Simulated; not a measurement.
# What LDA and CCSD(T) cost for C2H5BFN

C2H5BFN (SMILES CN1BC1F) has 10 atoms, and is taken here as neutral and with spin multiplicity 1. A run at the CCSD(T)/def2-TZVPP level (225 basis functions) finished in 6.2 min, on 2 threads of an AMD EPYC.

Neighbour distances include: C–F 1.39 Å, C–N 1.42 to 1.43 Å, B–N 1.35 Å, B–C 1.54 Å. Single points, run with an electronic-structure code. Each one ran with 2 threads of an AMD EPYC.

| Method | Basis | Energy (hartree) | Correlation energy (hartree) | HOMO–LUMO gap (eV) | Dipole (D) | Wall time | Notes |
| --- | --- | --- | --- | --- | --- | --- | --- |
| LDA | def2-TZVPP (225 functions) | −256.64512 | – | 5.18 | – | 5.5 s |  |
| revPBE-D4 | def2-TZVPP (225 functions) | −258.68115 | – | 5.29 | – | 7.5 s |  |
| B97M-V | def2-TZVPP (225 functions) | −258.70550 | – | 5.96 | – | 24 s |  |
| r²SCAN-D4 | def2-TZVPP (225 functions) | −258.60259 | – | 5.90 | 2.63 | 16 s | also forces |
| BHLYP-D4 | def2-TZVPP (225 functions) | −258.61368 | – | 9.96 | – | 12 s |  |
| HSE06-D4 | def2-TZVPP (225 functions) | −258.44161 | – | 6.89 | – | 12 s |  |
| PBE0-D4 | def2-TZVPP (225 functions) | −258.45526 | – | 7.68 | – | 9.6 s |  |
| PBE-QIDH | def2-TZVPP (225 functions) | −258.41061 | – | – | – | 22 s | 5 frozen orbitals |
| MP2 | def2-QZVPP (435 functions) | −258.25096 | −0.95215 | – | – | 66 s | 5 frozen orbitals |
| RPA@PBE | def2-TZVPP (225 functions) | −258.64927 | −1.41460 | – | – | 18 s | 5 frozen orbitals |
| CCSD(T) | def2-TZVPP (225 functions) | −258.23712 | −0.95008 | – | – | 6.2 min | 5 frozen orbitals |

On like hardware and at like settings, PBE-QIDH/def2-TZVPP took about 3.9 times as long as LDA/def2-TZVPP, RPA@PBE/def2-TZVPP about 3.3 times and CCSD(T)/def2-TZVPP about 67 times. No ratio to LDA/def2-TZVPP is drawn for r²SCAN-D4/def2-TZVPP or MP2/def2-QZVPP, since the runs differ in settings.

The CCSD(T)/def2-TZVPP run was launched with `dft run in.yaml --threads 2 --pin off --events-out ev --progress --plain --max-ram 4352MiB`.

Each time is the wall time of a single run on a shared host, where other jobs can slow it. The program was a development build of December 2026, and later builds may differ in speed. Unless noted, its times include a search for a lower state from other starts. Results belong to these settings; their convergence is not shown here.
